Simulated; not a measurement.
# Ti3Zn2O8 at 2 levels of theory: results, times and hardware

The system is a periodic cell of composition Ti3Zn2O8. A run at the r²SCAN level (26 atoms, 5×5×3 k mesh) needed 2.4 min, on 1 thread of an Arm Neoverse V1. Every run below took under five minutes.

Cell: 26 atoms, space group P6_3mc, edges of 5.967, 5.967 and 9.553 Å, angles of 90°, 90° and 120°, 11.33 Å³ per atom. Single points with forces, stress, populations and field gradients, run with an electronic-structure code. Settings: a 5×5×3 k mesh; no spin polarisation. Each one ran with 1 thread of an Arm Neoverse V1.
- PBE (plane waves to 420 eV with PAW): 71 s; gap 2.35 eV, pressure −1.5 GPa, largest force 0.205 eV/Å
- r²SCAN (plane waves to 500 eV with PAW): 2.4 min; gap 2.68 eV, pressure −6.7 GPa, largest force 0.485 eV/Å

No ratio is drawn from the two times, since the runs differ in settings.

The r²SCAN run was launched with `dft run input.yaml --threads 1 --pin off --max-ram 2560MiB --backend cpu --events-out ev --progress --plain --runs-dir out`.

Times are wall-clock times, each measured once on a shared host, where other jobs can slow it. The times of the program are those of a development build of December 2026. Gaps are read on the k mesh, which can miss the band edges. Results belong to these settings; their convergence is not shown here.
